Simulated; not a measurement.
# Timings for C3H12Cl6In3N3: PBE, PBE0 and more

C3H12Cl6In3N3 has 27 atoms, and is taken here with a charge of −1 and with spin multiplicity 2. A run at the PBE0-D4/def2-TZVP level (630 basis functions) needed 9.5 s, on one NVIDIA H100 GPU and 2 threads of an AMD EPYC 7R13 (Zen 3). Every run below took under a minute.

Neighbour distances include: In–Cl 2.37 to 2.38 Å, In–N 2.20 to 2.22 Å, C–N 1.49 Å, N–H 1.03 Å. Single points, run with an electronic-structure code. Settings: def2-TZVP (630 functions); unrestricted; no search from other starts; density fitting; core potential. Hardware for each run: one NVIDIA H100 GPU and 2 threads of an AMD EPYC 7R13 (Zen 3).

| Method | Energy (hartree) | Wall time | Notes |
| --- | --- | --- | --- |
| PBE-D4 | −3616.66069 | 4.9 s | started from an earlier run |
| PBE0-D4 | −3616.89787 | 9.5 s |  |
| ωB97M-V | −3617.68960 | 14 s | started from an earlier run |

No ratio to PBE-D4 is drawn for PBE0-D4 or ωB97M-V, because of different settings or a start from an earlier run.

The PBE0-D4 run was launched with `dft run in.yaml --threads 2 --pin off --events-out ev --progress --plain --max-ram 22528MiB --backend cuda --devices 0, --max-vram 18GiB`.

Times are wall-clock times, each measured once on a host shared with other jobs, which makes it rough. Other jobs may have used the GPU too. The program was a development build of December 2026, and later builds may differ in speed. The results hold for the settings shown, and need not be converged.
